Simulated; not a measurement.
Timings for C3H10HfOS3: B2PLYP and BCCD(T)

C3H10HfOS3 has 18 atoms, and is taken here with a charge of −1 and with spin multiplicity 2. A run at the BCCD(T)/def2-SVP level (192 basis functions) took 2.0 min, on one NVIDIA H100 GPU and 4 threads of an AMD EPYC 7R13 (Zen 3). Every run below took under five minutes.

Neighbour distances include: Hf–S 2.42 Å, Hf–O 1.91 Å, C–S 1.83 Å, O–H 0.95 Å. Single point with forces, computed with an electronic-structure code. Settings: def2-TZVP (335 functions); unrestricted; core potential. B2PLYP (19 frozen orbitals) took 15 s on one NVIDIA H100 GPU and 4 threads of an AMD EPYC 7R13 (Zen 3). Result: energy −1437.79098 hartree.

Another geometry was used too. Neighbour distances include: Hf–S 2.41 to 2.46 Å, Hf–O 1.90 Å, Hf–C 3.09 to 3.11 Å, C–S 1.82 to 1.85 Å. The geometry need not be a minimum. Single point, computed with an electronic-structure code. Settings: def2-SVP (192 functions); restricted open-shell; density fitting; core potential. BCCD(T) (no frozen orbitals) took 2.0 min on one NVIDIA H100 GPU and 4 threads of an AMD EPYC 7R13 (Zen 3). Result: energy −1435.38614 hartree, correlation energy −1.41926 hartree.

The BCCD(T)/def2-SVP run was launched with:
    dft run in.yaml --threads 4 --pin off --events-out ev --progress --plain --max-ram 46080MiB --backend cuda --devices 0, --max-vram 37GiB

Times are wall-clock times, each measured once on a shared host, where other jobs can slow it. Other jobs may have used the GPU too. The program was a development build of December 2026, and later builds may differ in speed. Unless noted, its times include a search for a lower state from other starts. The results hold for the settings shown, and need not be converged.
